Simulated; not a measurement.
# Timings for C24H14S2: PBE and PBE0

C24H14S2 (SMILES SC#Cc1ccc(C#Cc2ccc(C#Cc3ccc(S)cc3)cc2)cc1) has 40 atoms, and is taken here as neutral and with spin multiplicity 3, which need not be its ground state. A run at the PBE0-D4/def2-TZVP level (902 basis functions) finished in 23 s, on one NVIDIA H100 GPU and 2 threads of an AMD EPYC 7R13 (Zen 3). Every run below took under a minute.

Neighbour distances: C–S 1.68 to 1.77 Å, C–C 1.23 to 1.42 Å, S–H 1.35 to 1.36 Å, C–H 1.09 Å. Single points, computed with an electronic-structure code. Settings: def2-TZVP (902 functions); unrestricted; no search from other starts; density fitting. Each one ran with one NVIDIA H100 GPU and 2 threads of an AMD EPYC 7R13 (Zen 3).

| Method | Energy (hartree) | Wall time | Notes |
| --- | --- | --- | --- |
| PBE-D4 | −1718.02523 | 13 s | started from an earlier run |
| PBE0-D4 | −1718.12407 | 23 s |  |

No ratio is drawn from the two times, since the runs differ in settings.

The PBE0-D4 run was launched with `dft run in.yaml --threads 2 --pin off --events-out ev --progress --plain --max-ram 32768MiB --backend cuda --devices 0, --max-vram 18GiB`.

Times are wall-clock times, each measured once on a host shared with other jobs, which makes it rough. Other jobs may have used the GPU too. The times of the program are those of a development build of December 2026. The results hold for the settings shown, and need not be converged.
